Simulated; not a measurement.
# Timings for LuOBr: PBE and r²SCAN

The system is a crystal of composition LuOBr. A run at the r²SCAN level (6 atoms, 6×6×4 k mesh) finished in 22 s, on 1 thread of an Intel Xeon 6975P-C (Granite Rapids).

Cell: 6 atoms, space group Pmmn, edges of 3.757, 4.141 and 9.863 Å, angles of 90°, 25.58 Å³ per atom. Single points with forces and stress, run with an electronic-structure code. Settings: a 6×6×4 k mesh; no spin polarisation. Each one ran with 1 thread of an Intel Xeon 6975P-C (Granite Rapids).

| Method | Basis | Gap (eV) | Pressure (GPa) | Largest force (eV/Å) | Wall time | Notes |
| --- | --- | --- | --- | --- | --- | --- |
| PBE | PAW, 420 eV | 4.41 | 0.0 | 0.000 | 84 s | also bands on a path, DOS, Bader charges, populations and fields on a grid |
| r²SCAN | PAW, 500 eV | 5.03 | −1.7 | 0.151 | 22 s |  |

No cost ratio is given, since the runs differ in settings.

The r²SCAN run was launched with `dft run input.yaml --threads 1 --pin off --max-ram 2560MiB --backend cpu --events-out ev --progress --plain --runs-dir out`.

Each time is the wall time of a single run on a host shared with other jobs, which makes it rough. The times of the program are those of a development build of December 2026. Gaps are read on the k mesh, which can miss the band edges. Results belong to these settings; their convergence is not shown here.
